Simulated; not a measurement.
# What PBE and PBE0 cost for C2H5BCl2

C2H5BCl2 has 10 atoms, and is taken here with a charge of −1 and with spin multiplicity 2. A run at the PBE0-D4/def2-TZVPD level (248 basis functions) needed 18 s, on 4 threads of an Intel Xeon at 2.5 GHz, building on an earlier run. Every run below took under a minute.

Neighbour distances: B–Cl 1.76 Å, C–C 1.54 Å, B–C 1.56 Å, C–H 1.10 Å. Single points, computed with an electronic-structure code. Settings: def2-TZVPD (248 functions); unrestricted; no search from other starts; started from an earlier run. Hardware for each run: 4 threads of an Intel Xeon at 2.5 GHz.

| Method | Energy (hartree) | Wall time |
| --- | --- | --- |
| PBE-D4 | −1024.10009 | 12 s |
| r²SCAN-D4 | −1024.49474 | 16 s |
| PBE0-D4 | −1024.19062 | 18 s |

No ratio to PBE-D4 is drawn for r²SCAN-D4 or PBE0-D4, because of a start from an earlier run. The highest filled level lies above zero in at least one run, where the extra charge is then held only by the finite basis.

The PBE0-D4 run was launched with `dft run in.yaml --threads 4 --pin off --events-out ev --progress --plain --max-ram 3916MiB`.

Each time is the wall time of a single run on a shared host, where other jobs can slow it. The times of the program are those of a development build of December 2026. The results hold for the settings shown, and need not be converged.
